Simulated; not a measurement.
# What PBE and CCSDT(Q) cost for CAs

CAs has 2 atoms, and is taken here with a charge of +1 and with spin multiplicity 3, which need not be its ground state. A run at the CCSDT(Q)/cc-pVTZ level (73 basis functions) needed 3.6 min, on 1 thread of an AMD EPYC. Every run below took under five minutes.

Neighbour distances: C–As 1.74 Å. Single points, computed with an electronic-structure code. Hardware for each run: 1 thread of an AMD EPYC.

| Method | Basis | Energy (hartree) | Correlation energy (hartree) | Wall time | Notes |
| --- | --- | --- | --- | --- | --- |
| BLYP | cc-pVTZ (73 functions) | −2273.55026 | – | 9.0 s | unrestricted |
| PBE | cc-pVTZ (73 functions) | −2273.11363 | – | 8.5 s | unrestricted |
| r²SCAN | cc-pVTZ (73 functions) | −2273.46320 | – | 13 s | unrestricted |
| HF | cc-pVTZ (73 functions) | −2271.66372 | – | 9.5 s | unrestricted |
| B3LYP | cc-pVTZ (73 functions) | −2273.53598 | – | 6.5 s | unrestricted |
| PBE0 | cc-pVTZ (73 functions) | −2273.17159 | – | 5.5 s | unrestricted |
| ωB97M-V | cc-pVTZ (73 functions) | −2273.35841 | – | 31 s | unrestricted |
| B2PLYP | cc-pVTZ (73 functions) | −2273.05125 | – | 11 s | 15 frozen orbitals; unrestricted |
| MP2 | STO-3G (23 functions) | −2246.36271 | −0.09214 | 3.1 s | 15 frozen orbitals; restricted open-shell; also forces |
| RPA@PBE | cc-pVTZ (73 functions) | −2271.99188 | −0.38254 | 15 s | 15 frozen orbitals; unrestricted |
| CCSD(T) | cc-pVTZ (73 functions) | −2271.88106 | −0.21735 | 78 s | 15 frozen orbitals; unrestricted |
| CCSDT(Q) | cc-pVTZ (73 functions) | −2271.88605 | −0.25086 | 3.6 min | 15 frozen orbitals; restricted open-shell |

No ratio to PBE/cc-pVTZ is drawn for the higher levels, because of different settings or searches for a lower state. ⟨S²⟩ of the unrestricted determinant reaches 2.60, against 2.00 for a pure spin state. The T1 diagnostic reaches 0.094, so coupled cluster is less dependable here than usual.

Another geometry was used too. Neighbour distances: C–As 1.90 Å. Single points, run with an electronic-structure code. Hardware for each run: 1 thread of an Arm Neoverse V2.

| Method | Basis | Energy (hartree) | Wall time | Notes |
| --- | --- | --- | --- | --- |
| PBE | def2-QZVPP (146 functions) | −2273.11835 | 15 s | unrestricted |
| full CI | STO-3G (23 functions) | −2246.39155 | 1.5 s | 15 frozen orbitals; restricted open-shell; also forces |

No cost ratio is given, since the runs differ in settings.

The CCSDT(Q)/cc-pVTZ run was launched with `dft run in.yaml --threads 1 --pin off --events-out ev --progress --plain --max-ram 2393MiB`.

Each time is the wall time of a single run on a host shared with other jobs, which makes it rough. The program was a development build of December 2026, and later builds may differ in speed. Unless noted, its times include a search for a lower state from other starts. Results belong to these settings; their convergence is not shown here.
